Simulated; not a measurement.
Sc4BSb3 at 2 levels of theory: results, times and hardware

The system is a crystal of composition Sc4BSb3. A run at the r²SCAN level (8 atoms, 8×8×4 k mesh) needed 45 s, on 1 thread of an Intel Xeon Platinum 8488C (Sapphire Rapids).

Cell: 8 atoms, space group P4/mmm, edges of 4.032, 4.032 and 11.481 Å, angles of 90°, 23.33 Å³ per atom. Single points with forces and stress, computed with an electronic-structure code. Settings: no spin polarisation. Hardware for each run: 1 thread of an Intel Xeon Platinum 8488C (Sapphire Rapids).

Method  Basis        k mesh  Gap (eV)  Pressure (GPa)  Largest force (eV/Å)  Wall time
PBE     PAW, 420 eV  6×6×2   none      0.0             0.032                 10 s
r²SCAN  PAW, 500 eV  8×8×4   none      −0.1            0.092                 45 s

No ratio is drawn from the two times, since the runs differ in settings.

The r²SCAN run was launched with:
    dft run input.yaml --threads 1 --pin off --max-ram 2560MiB --backend cpu --events-out ev --progress --plain --runs-dir out

Times are wall-clock times, each measured once on a shared host, where other jobs can slow it. The program was a development build of December 2026, and later builds may differ in speed. Results belong to these settings; their convergence is not shown here.
